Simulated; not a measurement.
# C2HSi at 11 levels of theory: results, times and hardware

C2HSi has 4 atoms, and is taken here as neutral and with spin multiplicity 4, which need not be its ground state. A run at the CCSD(T)/def2-QZVPP level (214 basis functions) finished in 19 s, on one NVIDIA H100 GPU and 2 threads of an AMD EPYC 7R13 (Zen 3). Every run below took under five minutes.

Neighbour distances: Si–C 1.69 Å, C–C 1.28 Å, Si–H 1.50 Å. Single points, computed with an electronic-structure code. Settings: unrestricted.

| Method | Basis | Energy (hartree) | Correlation energy (hartree) | Wall time | Hardware | Notes |
| --- | --- | --- | --- | --- | --- | --- |
| PBE | cc-pVDZ (51 functions) | −365.78204 | – | 3.2 s | 1 thread, Intel Xeon Platinum 8488C (Sapphire Rapids) |  |
| r²SCAN | cc-pVDZ (51 functions) | −365.96693 | – | 2.4 s | 1 thread, Intel Xeon Platinum 8488C (Sapphire Rapids) |  |
| HF | cc-pVDZ (51 functions) | −365.04425 | – | 2.8 s | 1 thread, Intel Xeon Platinum 8488C (Sapphire Rapids) |  |
| HSE06 | cc-pVDZ (51 functions) | −365.80104 | – | 2.1 s | 1 thread, Intel Xeon Platinum 8488C (Sapphire Rapids) |  |
| PBE0 | cc-pVDZ (51 functions) | −365.81151 | – | 1.8 s | 1 thread, Intel Xeon Platinum 8488C (Sapphire Rapids) |  |
| ωB97M-V | cc-pVDZ (51 functions) | −365.96905 | – | 6.0 s | 1 thread, Intel Xeon Platinum 8488C (Sapphire Rapids) |  |
| B2PLYP | cc-pVDZ (51 functions) | −365.81784 | – | 1.7 s | 1 thread, Intel Xeon Platinum 8488C (Sapphire Rapids) | 7 frozen orbitals |
| MP2 | cc-pVDZ (51 functions) | −365.28017 | −0.23592 | 2.1 s | 1 thread, Intel Xeon Platinum 8488C (Sapphire Rapids) | 7 frozen orbitals |
| RPA@PBE | cc-pVDZ (51 functions) | −365.48416 | −0.49344 | 4.0 s | 1 thread, Intel Xeon Platinum 8488C (Sapphire Rapids) | 7 frozen orbitals |
| CCSD(T) | cc-pVDZ (51 functions) | −365.34691 | −0.30266 | 12 s | 1 thread, Intel Xeon Platinum 8488C (Sapphire Rapids) | 7 frozen orbitals |
| CCSD(T) | def2-QZVPP (214 functions) | −365.47010 | −0.38477 | 19 s | 1 × NVIDIA H100 + 2 threads, AMD EPYC 7R13 (Zen 3) | 7 frozen orbitals |
| CCSDT(Q) | cc-pVDZ (51 functions) | −365.35119 | −0.30695 | 69 s | 1 thread, Intel Xeon Platinum 8488C (Sapphire Rapids) | 7 frozen orbitals |

No ratio to PBE/cc-pVDZ is drawn for the higher levels, because of different hardware or settings or searches for a lower state. ⟨S²⟩ of the unrestricted determinant reaches 4.35, against 3.75 for a pure spin state. CCSDT(Q)/cc-pVDZ lies 4.28 millihartree below CCSD(T)/cc-pVDZ. The T1 diagnostic reaches 0.069, so coupled cluster is less dependable here than usual.

The CCSD(T)/def2-QZVPP run was launched with `dft run in.yaml --threads 2 --pin off --events-out ev --progress --plain --max-ram 24576MiB --backend cuda --devices 0, --max-vram 18GiB`.

Each time is the wall time of a single run on a host shared with other jobs, which makes it rough. Other jobs may have used the GPU too. The times of the program are those of a development build of December 2026. Unless noted, its times include a search for a lower state from other starts. The results hold for the settings shown, and need not be converged.
